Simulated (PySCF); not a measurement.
# The cost of calculations on C7H15BO

C7H15BO (SMILES CC(C)OC1BCCC1) has 24 atoms, and is taken here as neutral and with spin multiplicity 1. An NMR calculation at the PBE0/pcSseg-1 level (228 basis functions) needed 78 s in PySCF, on 1 thread of an Arm Neoverse N1. Every run below took under five minutes.

Neighbour distances include: C–O 1.39 to 1.42 Å, C–C 1.51 to 1.54 Å, B–C 1.56 to 1.57 Å, C–H 1.10 to 1.13 Å. NMR calculations, computed with PySCF 2.14.0 (with in-house routines). Settings: pcSseg-1 (228 functions); density fitting. Each one ran with 1 thread of an Arm Neoverse N1.

| Method | Mean C shielding (ppm) | Mean H shielding (ppm) | HOMO–LUMO gap (eV) | Wall time | Notes |
| --- | --- | --- | --- | --- | --- |
| KT2 | 141.1 | 29.10 | 4.02 | 1.8 min |  |
| PBE0 | 143.4 | 29.24 | 6.46 | 78 s | continuum solvent, cyclohexane |

No ratio is drawn from the two times, since the runs differ in settings.

Times are wall-clock times, each measured once on a shared host, where other jobs can slow it. The results hold for the settings shown, and need not be converged.
